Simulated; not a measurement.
# Timings for Ba3Zr4O11: PBE, HSE06 and more

The system is a slab of composition Ba3Zr4O11. A run at the HSE06 level (18 atoms, 6×6×1 k mesh) needed 5.5 min, on 4 threads of an Arm Neoverse V1. Every run below took under ten minutes.

Cell: 18 atoms, edges of 4.227, 4.227 and 26.682 Å, angles of 90°. Single points, computed with an electronic-structure code. Settings: plane waves to 420 eV with PAW (an earlier set); no spin polarisation. Each run used 4 threads of an Arm Neoverse V1.

| Method | k mesh | Gap (eV) | Wall time | Notes |
| --- | --- | --- | --- | --- |
| PBE | 10×10×1 | 2.65 | 54 s | also forces |
| HSE06 | 6×6×1 | 4.15 | 5.5 min | also fields on a grid |

No cost ratio is given, since the runs differ in settings.

Another structure of this composition, at the start: 18 atoms, edges of 4.193, 4.193 and 26.579 Å, angles of 90°. Relaxation of the atoms, run with an electronic-structure code. Settings: plane waves to 500 eV with PAW (an earlier set); a 5×5×1 k mesh; no spin polarisation. r²SCAN+rVV10 took 2.7 min on 4 threads of an Intel Xeon Platinum 8259CL (Cascade Lake). Result: gap 3.26 eV.

The HSE06 run was launched with `dft run input.yaml --threads 4 --pin off --max-ram 12288MiB --backend cpu --events-out ev --progress --plain --runs-dir out`.

Each time is the wall time of a single run on a host shared with other jobs, which makes it rough. The program was a development build of December 2026, and later builds may differ in speed. Gaps lie between the cell's highest filled and lowest empty level on the k mesh. Results belong to these settings; their convergence is not shown here.
